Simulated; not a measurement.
The cost of calculations on C3H6BO

C3H6BO (SMILES C[CH+]C1[BH-]=[O+]1) has 11 atoms, and is taken here with a charge of +1 and with spin multiplicity 1. A run at the r²SCAN-D4/def2-SVP level (100 basis functions) finished in 4.2 s, on 2 threads of an Intel Xeon at 2.5 GHz (Skylake/Cascade Lake). Every run below took under ten seconds.

Neighbour distances include: C–O 1.46 Å, B–O 1.26 Å, C–C 1.37 to 1.45 Å, B–C 1.69 Å. Single points, computed with an electronic-structure code. Hardware for each run: 2 threads of an Intel Xeon at 2.5 GHz (Skylake/Cascade Lake).

Method     Basis                     Energy (hartree)  Wall time  Notes
r²SCAN-D4  def2-SVP (100 functions)  −217.39463        4.2 s      no search from other starts
HF         STO-3G (31 functions)     −213.68073        0.79 s

No ratio is drawn from the two times, since the runs differ in settings.

The r²SCAN-D4/def2-SVP run was launched with:
    dft run input.yaml --threads 2 --pin off --max-ram 4350MiB --events-out events.jsonl --progress --plain --runs-dir runs

Each time is the wall time of a single run on a host shared with other jobs, which makes it rough. The program was a development build of December 2026, and later builds may differ in speed. Unless noted, its times include a search for a lower state from other starts. Results belong to these settings; their convergence is not shown here.
